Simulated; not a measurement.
# Timings for Cr2CuO4: PBE and r²SCAN

The system is a crystal of composition Cr2CuO4. A run at the r²SCAN level (14 atoms, 5×5×5 k mesh) took 5.2 s, on 4 threads of an AMD EPYC 9R45 (Zen 5).

Cell: 14 atoms, space group I4_1/amd, edges of 5.771 Å, angles of 117°, 117° and 95.2°, 10.10 Å³ per atom. Single points with forces and stress, computed with an electronic-structure code.

| Method | Basis | k mesh | Gap (eV) | Pressure (GPa) | Largest force (eV/Å) | Wall time | Hardware | Notes |
| --- | --- | --- | --- | --- | --- | --- | --- | --- |
| PBE | PAW, 420 eV | 4×4×4 | none | 0.7 | 0.494 | 2.4 min | 1 thread, Arm Neoverse V2 | spin-polarised; also populations |
| r²SCAN | PAW (an earlier set), 500 eV | 5×5×5 | none | −12.6 | 0.575 | 5.2 s | 4 threads, AMD EPYC 9R45 (Zen 5) | no spin polarisation |

No cost ratio is given, since the runs differ in hardware and settings.

The r²SCAN run was launched with `dft run input.yaml --threads 4 --pin off --max-ram 10240MiB --backend cpu --events-out ev --progress --plain --runs-dir out`.

Each time is the wall time of a single run on a host shared with other jobs, which makes it rough. The program was a development build of December 2026, and later builds may differ in speed. With spin, its times can include a search for a lower state. Results belong to these settings; their convergence is not shown here.
